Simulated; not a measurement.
C5H7BrO at 3 levels of theory: results, times and hardware

C5H7BrO (SMILES O=C(Br)C1CCC1) has 14 atoms, and is taken here as neutral and with spin multiplicity 1. A run at the CCSD(T)/def2-SVP level (151 basis functions) took 51 s, on 4 threads of an Arm Neoverse V1.

Neighbour distances: C–Br 2.01 Å, C–O 1.18 Å, C–C 1.49 to 1.56 Å, C–H 1.10 Å. Single points, run with an electronic-structure code. Each one ran with 4 threads of an Arm Neoverse V1.

Method   Basis                       Energy (hartree)  Correlation energy (hartree)  Wall time  Notes
MP2      def2-TZVPP (332 functions)  −2842.10829       −1.33826                      12 s       15 frozen orbitals
CCSD(T)  def2-SVP (151 functions)    −2841.33586       −1.18523                      51 s       15 frozen orbitals

No cost ratio is given, since the runs differ in settings.

Another geometry was used too. Neighbour distances: C–Br 1.98 Å, C–O 1.18 Å, C–C 1.48 to 1.55 Å, C–H 1.09 Å. Single point, run with an electronic-structure code. Settings: def2-SVP (151 functions); no search from other starts. r²SCAN-D4 took 2.6 s on 4 threads of an Arm Neoverse V1. Result: energy −2843.43366 hartree.

The CCSD(T)/def2-SVP run was launched with:
    dft run input.yaml --threads 4 --pin off --max-ram 7830MiB --events-out events.jsonl --progress --plain --runs-dir runs

Times are wall-clock times, each measured once on a shared host, where other jobs can slow it. The program was a development build of December 2026, and later builds may differ in speed. Unless noted, its times include a search for a lower state from other starts. Results belong to these settings; their convergence is not shown here.
